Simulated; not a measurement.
# How long does PBE0 take for Si2PH7S?

Si2PH7S (SMILES [SiH3]S[SiH2]P) has 11 atoms, and is taken here as neutral and with spin multiplicity 3, which need not be its ground state. A run at the PBE0/def2-TZVPD level (238 basis functions) needed 44 s, on 2 threads of an Arm Neoverse V2.

Neighbour distances: Si–S 2.15 to 2.16 Å, Si–P 2.27 Å, P–H 1.43 Å, Si–H 1.49 Å. Single point, computed with an electronic-structure code. Settings: def2-TZVPD (238 functions); unrestricted. PBE0 took 44 s on 2 threads of an Arm Neoverse V2. Result: energy −1322.13218 hartree.

Another geometry was used too. Neighbour distances: Si–S 2.15 to 2.16 Å, Si–P 2.24 Å, P–H 1.38 to 1.39 Å, Si–H 1.45 to 1.46 Å. Single point, computed with an electronic-structure code. Settings: def2-SVP (107 functions); unrestricted; no search from other starts. r²SCAN-D4 took 6.3 s on 2 threads of an Arm Neoverse V2. Result: energy −1322.06872 hartree.

The PBE0/def2-TZVPD run was launched with `dft run input.yaml --threads 2 --pin off --max-ram 4350MiB --events-out events.jsonl --progress --plain --runs-dir runs`.

Times are wall-clock times, each measured once on a shared host, where other jobs can slow it. The program was a development build of December 2026, and later builds may differ in speed. Unless noted, its times include a search for a lower state from other starts. The results hold for the settings shown, and need not be converged.
